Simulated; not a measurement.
# BH2SF at 3 levels of theory: results, times and hardware

BH2SF (SMILES BSF) has 5 atoms, and is taken here as neutral and with spin multiplicity 1. A run at the CCSD(T)/def2-TZVPP level (132 basis functions) took 24 s, on 1 thread of an Intel Xeon at 2.5 GHz (Skylake/Cascade Lake). Every run below took under a minute.

Neighbour distances: S–F 1.67 Å, B–S 1.73 Å, B–H 1.16 to 1.17 Å. Single points, computed with an electronic-structure code. Hardware for each run: 1 thread of an Intel Xeon at 2.5 GHz (Skylake/Cascade Lake).
- r²SCAN-D4 (def2-SVP, 56 functions; no search from other starts): 2.2 s; energy −523.74636 hartree
- HF (STO-3G, 21 functions): 0.39 s; energy −516.72813 hartree

No ratio is drawn from the two times, since the runs differ in settings.

Another geometry was used too. Neighbour distances: S–F 1.64 Å, B–S 1.73 Å, B–H 1.20 to 1.21 Å. Single point, computed with an electronic-structure code. Settings: def2-TZVPP (132 functions). CCSD(T) (7 frozen orbitals) took 24 s on 1 thread of an Intel Xeon at 2.5 GHz (Skylake/Cascade Lake). Result: energy −523.44043 hartree, correlation energy −0.57690 hartree.

The CCSD(T)/def2-TZVPP run was launched with `dft run input.yaml --threads 1 --pin off --max-ram 2610MiB --events-out events.jsonl --progress --plain --runs-dir runs`.

Times are wall-clock times, each measured once on a shared host, where other jobs can slow it. The program was a development build of December 2026, and later builds may differ in speed. Unless noted, its times include a search for a lower state from other starts. Results belong to these settings; their convergence is not shown here.
